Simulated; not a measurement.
# Timings for KAl31P32: PBEsol and HSE06

The system is a supercell of composition KAl31P32 with a charge of −2 per cell. A run at the HSE06 level (64 atoms, 1×1×1 shifted k mesh) needed 32 s, on one NVIDIA H100 GPU and 2 threads of an AMD EPYC 7R13 (Zen 3). Every run below took under a minute.

Cell: 64 atoms, edges of 10.940 Å, angles of 90°, 20.46 Å³ per atom. Single point with forces, populations and analysis of states, run with an electronic-structure code. Settings: plane waves to 420 eV with PAW; a 1×1×1 shifted k mesh; no spin polarisation; symmetry off. HSE06 took 32 s on one NVIDIA H100 GPU and 2 threads of an AMD EPYC 7R13 (Zen 3). Result: gap 2.03 eV, largest force 0.064 eV/Å.

Starting cell: 64 atoms, edges of 10.940 Å, angles of 90°, 20.46 Å³ per atom. Its atoms' positions may differ from those above. Relaxation of the atoms, computed with an electronic-structure code. Further output: populations. Settings: plane waves to 420 eV with PAW; a 1×1×1 shifted k mesh; no spin polarisation; symmetry off. PBEsol took 9.9 s on one NVIDIA H100 GPU and 2 threads of an AMD EPYC 7R13 (Zen 3). Result: gap 1.21 eV.

The HSE06 run was launched with `dft run in.yaml --threads 2 --pin off --max-ram 20900MiB --runs-dir r --events-out ev --progress --plain --backend cuda --devices 0, --max-vram 18GiB`.

Times are wall-clock times, each measured once on a shared host, where other jobs can slow it. Other jobs may have used the GPU too. The program was a development build of December 2026, and later builds may differ in speed. Gaps lie between the cell's highest filled and lowest empty level on the k mesh. Results belong to these settings; their convergence is not shown here.
